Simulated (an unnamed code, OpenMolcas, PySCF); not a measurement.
# HF at 19 levels of theory: results, times and hardware

HF has 2 atoms, and is taken here with a charge of +1 and with spin multiplicity 2. A run at the CCSDT(Q)/cc-pVTZ level (44 basis functions) finished in 52 s in the unnamed code, on 1 thread of an AMD EPYC.

Neighbour distances: F–H 0.92 Å. Single points, run with the unnamed code.

| Method | Basis | Energy (hartree) | Correlation energy (hartree) | Wall time | Hardware | Notes |
| --- | --- | --- | --- | --- | --- | --- |
| PBE | cc-pVTZ (44 functions) | −99.79108 | – | 1.5 s | 1 thread, AMD EPYC | unrestricted |
| r²SCAN | cc-pVTZ (44 functions) | −99.85163 | – | 2.2 s | 1 thread, AMD EPYC | unrestricted; also forces |
| HF | cc-pVTZ (44 functions) | −99.53367 | – | 1.2 s | 1 thread, AMD EPYC | unrestricted |
| B3LYP | cc-pVTZ (44 functions) | −99.88971 | – | 1.2 s | 1 thread, AMD EPYC | unrestricted |
| BHLYP | cc-pVTZ (44 functions) | −99.86432 | – | 1.4 s | 1 thread, AMD EPYC | unrestricted |
| ωB97M-V | cc-pVTZ (44 functions) | −99.86476 | – | 3.0 s | 1 thread, AMD EPYC | unrestricted; also forces |
| PBE-QIDH | cc-pVTZ (44 functions) | −99.79072 | – | 1.7 s | 1 thread, AMD EPYC | 1 frozen orbital; unrestricted |
| MP2 | aug-cc-pVDZ (32 functions) | −99.65796 | −0.15909 | 0.95 s | 1 thread, AMD EPYC | 1 frozen orbital; restricted open-shell; no search from other starts; also forces |
| RPA@PBE | cc-pVTZ (44 functions) | −99.86724 | −0.34110 | 2.3 s | 1 thread, AMD EPYC | 1 frozen orbital; unrestricted |
| BCCD | cc-pVTZ (44 functions) | −99.76088 | −0.22721 | 3.6 s | 1 thread, AMD EPYC | no frozen orbitals; unrestricted |
| CCSD(T) | cc-pVTZ (44 functions) | −99.75227 | −0.21860 | 6.0 s | 1 thread, AMD EPYC | 1 frozen orbital; unrestricted; also forces |
| CCSD(T) | def2-QZVPP (87 functions) | −99.78092 | −0.23649 | 1.1 s | 4 threads, Arm Neoverse V1 | 1 frozen orbital; unrestricted |
| CCSDT | def2-SVPD (31 functions) | −99.57394 | −0.16303 | 4.8 s | 1 thread, AMD EPYC | 1 frozen orbital; unrestricted; density fitting |
| CCSDT(Q) | cc-pVTZ (44 functions) | −99.75257 | −0.21890 | 52 s | 1 thread, AMD EPYC | 1 frozen orbital; unrestricted |
| CCSDTQ | cc-pVDZ (19 functions) | −99.66158 | −0.16222 | 12 s | 1 thread, Arm Neoverse V1 | 1 frozen orbital; unrestricted |
| full CI | cc-pVDZ (19 functions) | −99.66155 | – | 3.9 s | 1 thread, Arm Neoverse V1 | 1 frozen orbital; restricted open-shell |

No ratio to PBE/cc-pVTZ is drawn for the higher levels, because of different hardware or settings or searches for a lower state. CCSDT(Q)/cc-pVTZ lies 0.30 millihartree below CCSD(T)/cc-pVTZ. A busy host probably lengthened the run of RPA@PBE/cc-pVTZ.

Neighbour distances: F–H 0.92 Å. Single points, run with PySCF 2.14.0 (with in-house routines). Settings: unrestricted.

| Method | Basis | Energy (hartree) | Correlation energy (hartree) | Hardware | Notes |
| --- | --- | --- | --- | --- | --- |
| PBE-D3(BJ) | ma-def2-TZVP (41 functions) | −99.79530 | – | 1 thread, Arm Neoverse V2 | density fitting |
| r²SCAN-D3(BJ) | ma-def2-TZVP (41 functions) | −99.85567 | – | 1 thread, Arm Neoverse V2 | density fitting |
| HF | aug-cc-pVTZ (69 functions) | −99.53446 | – | 1 thread, Arm Neoverse V1 | density fitting |
| B3LYP-D3(BJ) | ma-def2-TZVP (41 functions) | −99.89391 | – | 1 thread, Arm Neoverse V1 | density fitting |
| MP2 | aug-cc-pVTZ (69 functions) | −99.73927 | −0.20481 | 1 thread, Arm Neoverse V1 | 1 frozen orbital |
| CCSD(T) | aug-cc-pVTZ (69 functions) | −99.75626 | −0.22180 | 1 thread, Arm Neoverse V1 | 1 frozen orbital |

No ratio to PBE-D3(BJ)/ma-def2-TZVP is drawn for the higher levels, since the runs differ in hardware or settings. MP2/aug-cc-pVTZ gives 92 % of the correlation energy of CCSD(T)/aug-cc-pVTZ.

Neighbour distances: F–H 0.92 Å. Single points, run with OpenMolcas 26.06. Settings: 3-21G (11 functions). Each one ran with 1 thread of an Intel Xeon Platinum 8259CL (Cascade Lake).

| Method | Energy (hartree) | Notes |
| --- | --- | --- |
| PBE | −99.20600 | unrestricted |
| r²SCAN | −99.26346 | unrestricted |
| HF | −98.95625 | unrestricted |
| PBE0 | −99.21653 | unrestricted |
| CCSD(T) | −99.05143 | 1 frozen orbital; restricted open-shell |

The CCSDT(Q)/cc-pVTZ run was launched with `dft run in.yaml --threads 1 --pin off --events-out ev --progress --plain --max-ram 2393MiB`.

Each time is the wall time of a single run on a shared host, where other jobs can slow it. The times of the unnamed code are those of a development build of December 2026. Unless noted, its times include a search for a lower state from other starts. The results hold for the settings shown, and need not be converged.
